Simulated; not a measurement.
# The cost of calculations on GeSi2NH3

GeSi2NH3 has 7 atoms, and is taken here as neutral and with spin multiplicity 1. A run at the r²SCAN-D4/def2-SVP level (97 basis functions) took 6.3 s, on 1 thread of an Arm Neoverse N1.

Neighbour distances include: Ge–Si 2.47 Å, Si–Si 2.71 Å, Si–N 1.69 Å, Ge–H 1.64 Å. Single points, computed with an electronic-structure code. Each run used 1 thread of an Arm Neoverse N1.

| Method | Basis | Energy (hartree) | HOMO–LUMO gap (eV) | Wall time | Notes |
| --- | --- | --- | --- | --- | --- |
| r²SCAN-D4 | def2-SVP (97 functions) | −2711.89790 | 1.22 | 6.3 s | no search from other starts |
| HF | STO-3G (44 functions) | −2678.30180 | – | 0.91 s |  |

No cost ratio is given, since the runs differ in settings.

The r²SCAN-D4/def2-SVP run was launched with `dft run input.yaml --threads 1 --pin off --max-ram 2610MiB --events-out events.jsonl --progress --plain --runs-dir runs`.

Times are wall-clock times, each measured once on a host shared with other jobs, which makes it rough. The times of the program are those of a development build of December 2026. Unless noted, its times include a search for a lower state from other starts. Results belong to these settings; their convergence is not shown here.
